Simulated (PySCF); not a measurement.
# C21H21P at 2 levels of theory: results, times and hardware

C21H21P (SMILES Cc1cc(C)c(P(c2ccccc2)c2ccccc2)c(C)c1) has 43 atoms, and is taken here as neutral and with spin multiplicity 1. An NMR calculation at the PBE0/pcSseg-2 level (1093 basis functions) finished in 3.1 min in PySCF, on 4 threads of an Arm Neoverse V1. Every run below took under five minutes.

Neighbour distances: C–P 1.83 to 1.84 Å, C–C 1.39 to 1.51 Å, C–H 1.09 to 1.10 Å. NMR calculations, run with PySCF 2.14.0 (with in-house routines). Settings: pcSseg-2 (1093 functions); density fitting. Each run used 4 threads of an Arm Neoverse V1.
- KT3: 83 s; mean C shielding 65.3 ppm, mean H shielding 26.31 ppm, HOMO–LUMO gap 3.42 eV
- PBE0: 3.1 min; mean C shielding 57.8 ppm, mean H shielding 26.04 ppm, HOMO–LUMO gap 5.10 eV

No cost ratio is given, since the runs differ in settings.

Each time is the wall time of a single run on a shared host, where other jobs can slow it. Results belong to these settings; their convergence is not shown here.
